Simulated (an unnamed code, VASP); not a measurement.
# What PBE cost for Ca2Pd2Cd

The system is a crystal of composition Ca2Pd2Cd.

Starting cell: 5 atoms, space group Immm, edges of 5.681 Å, angles of 133.6°, 117.4° and 81.4°, 22.77 Å³ per atom. Relaxations of cell and atoms, run with the unnamed code. Settings: plane waves to 420 eV with PAW; no spin polarisation.

| Method | k mesh | Relaxed volume (Å³/atom) | Gap (eV) | Wall time | Hardware |
| --- | --- | --- | --- | --- | --- |
| PBE | 10×10×10 | 23.25 | none | 3.3 min | 1 thread, Arm Neoverse V1 |
| PBEsol | 9×9×9 | 22.01 | none | 2.0 min | 2 threads, Arm Neoverse V1 |

No ratio is drawn from the two times, since the runs differ in hardware and settings.

Another cell: 5 atoms, edges of 5.651, 5.647 and 5.727 Å, angles of 133.6°, 116.6° and 81.5°, 22.91 Å³ per atom. Single point with forces and stress, run with VASP 6.6.1. Settings: plane waves to 550 eV with PAW (Ca_sv, Cd, Pd); a 1×2×2 k mesh; no spin polarisation; r²SCAN with 1 MPI rank on an AMD EPYC 9R14 (Zen 4). Result: no gap, pressure 0.6 GPa, largest force 0.324 eV/Å.

r²SCAN includes a first step with PBE.

Each step of the r²SCAN run was launched with `mpirun -np 1 vasp_std > vasp.out`.

Times are wall-clock times, each measured once on a shared host, where other jobs can slow it. The unnamed code was a development build of December 2026, and later builds may differ in speed. The 1×2×2 mesh is coarse. Results belong to these settings; their convergence is not shown here.
